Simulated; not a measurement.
# AgB2GeH: results and run times by method

AgB2GeH has 5 atoms, and is taken here as neutral and with spin multiplicity 1. A run at the CCSD(T)/def2-TZVP level (156 basis functions) needed 3.9 min, on 2 threads of an AMD EPYC (Zen 3). Every run below took under five minutes.

Neighbour distances include: Ag–Ge 2.90 Å, Ag–B 2.20 to 2.43 Å, B–Ge 1.93 to 2.42 Å, B–B 1.54 Å. Single points, run with an electronic-structure code. Settings: core potential. Hardware for each run: 2 threads of an AMD EPYC (Zen 3).

| Method | Basis | Energy (hartree) | Correlation energy (hartree) | HOMO–LUMO gap (eV) | Dipole (D) | Wall time | Notes |
| --- | --- | --- | --- | --- | --- | --- | --- |
| PBE0 | def2-TZVPD (177 functions) | −2273.89677 | – | 3.31 | 3.53 | 18 s | also forces |
| CCSD(T) | def2-TZVP (156 functions) | −2272.29163 | −0.94668 | – | – | 3.9 min | 11 frozen orbitals |

No cost ratio is given, since the runs differ in settings.

The CCSD(T)/def2-TZVP run was launched with `dft run input.yaml --threads 2 --pin off --max-ram 4350MiB --events-out events.jsonl --progress --plain --runs-dir runs`.

Each time is the wall time of a single run on a shared host, where other jobs can slow it. The times of the program are those of a development build of December 2026. Unless noted, its times include a search for a lower state from other starts. Results belong to these settings; their convergence is not shown here.
